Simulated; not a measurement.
NbOs: results and run times by method

The system is a crystal of composition NbOs. A relaxation of cell and atoms at the r²SCAN level (2 atoms, 14×14×12 k mesh) needed 81 s, on 1 thread of an Arm Neoverse V2. Every run below took under five minutes.

Starting cell: 2 atoms, space group P4/mmm, edges of 3.047, 3.047 and 3.450 Å, angles of 90°, 16.01 Å³ per atom. Relaxation of cell and atoms, run with an electronic-structure code. Further output: fields on a grid. Settings: plane waves to 500 eV with PAW; a 14×14×12 k mesh; no spin polarisation. r²SCAN took 81 s on 1 thread of an Arm Neoverse V2. Result: relaxed volume 16.03 Å³/atom, no gap.

Starting cell: 2 atoms, space group P4/mmm, edges of 3.026, 3.026 and 3.447 Å, angles of 90°, 15.78 Å³ per atom. Relaxation of cell and atoms, run with an electronic-structure code. Settings: plane waves to 420 eV with PAW; a 14×14×12 k mesh; no spin polarisation. PBEsol took 37 s on 1 thread of an Intel Xeon Platinum 8175M (Skylake). Result: relaxed volume 15.75 Å³/atom, no gap.

The r²SCAN run was launched with:
    dft run input.yaml --threads 1 --pin off --max-ram 2560MiB --backend cpu --events-out ev --progress --plain --runs-dir out

Times are wall-clock times, each measured once on a shared host, where other jobs can slow it. The program was a development build of December 2026, and later builds may differ in speed. Results belong to these settings; their convergence is not shown here.
